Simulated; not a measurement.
# The cost of calculations on C2H5BrSi

C2H5BrSi (SMILES CC[Si]Br) has 9 atoms, and is taken here as neutral and with spin multiplicity 1. A run at the CCSD(T)/def2-TZVPP level (222 basis functions) finished in 24 s, on 4 threads of an Intel Xeon 6975P-C (Granite Rapids). Every run below took under a minute.

Neighbour distances: Si–Br 2.26 Å, Si–C 1.89 Å, C–C 1.52 Å, C–H 1.09 to 1.10 Å. Single points, computed with an electronic-structure code. Each one ran with 4 threads of an Intel Xeon 6975P-C (Granite Rapids).

| Method | Basis | Energy (hartree) | Correlation energy (hartree) | HOMO–LUMO gap (eV) | Dipole (D) | Wall time | Notes |
| --- | --- | --- | --- | --- | --- | --- | --- |
| BLYP-D4 | def2-TZVPP (222 functions) | −2942.90998 | – | 2.26 | – | 0.95 s |  |
| revPBE-D4 | def2-TZVPP (222 functions) | −2942.63208 | – | 2.25 | – | 0.95 s |  |
| B97M-V | def2-TZVPP (222 functions) | −2942.38066 | – | 2.68 | – | 3.4 s |  |
| r²SCAN-D4 | def2-TZVPP (222 functions) | −2942.82119 | – | 2.52 | 2.03 | 2.0 s | also forces |
| CAM-B3LYP-D4 | def2-TZVPP (222 functions) | −2943.00272 | – | 6.45 | – | 1.6 s |  |
| HSE06-D4 | def2-TZVPP (222 functions) | −2942.39528 | – | 3.31 | – | 1.6 s |  |
| PBE0-D4 | def2-TZVPP (222 functions) | −2942.40266 | – | 4.09 | – | 1.6 s |  |
| PBE-QIDH | def2-TZVPP (222 functions) | −2941.98760 | – | – | – | 3.1 s | 16 frozen orbitals |
| MP2 | def2-QZVPP (423 functions) | −2941.17867 | −1.07658 | – | – | 12 s | 16 frozen orbitals |
| RPA@PBE | def2-TZVPP (222 functions) | −2941.18654 | −1.19501 | – | – | 2.3 s | 16 frozen orbitals |
| CCSD(T) | def2-TZVPP (222 functions) | −2940.83982 | −0.79923 | – | – | 24 s | 16 frozen orbitals |

On like hardware and at like settings, PBE-QIDH/def2-TZVPP took about as long as B97M-V/def2-TZVPP, RPA@PBE/def2-TZVPP about 0.68 times as long and CCSD(T)/def2-TZVPP about 7.1 times as long. A ratio under one can come from fewer iterations or a quieter host. No ratio to B97M-V/def2-TZVPP is drawn for MP2/def2-QZVPP, since the runs differ in settings.

The CCSD(T)/def2-TZVPP run was launched with `dft run in.yaml --threads 4 --pin off --events-out ev --progress --plain --max-ram 10444MiB`.

Each time is the wall time of a single run on a host shared with other jobs, which makes it rough. The program was a development build of December 2026, and later builds may differ in speed. Unless noted, its times include a search for a lower state from other starts. Results belong to these settings; their convergence is not shown here.
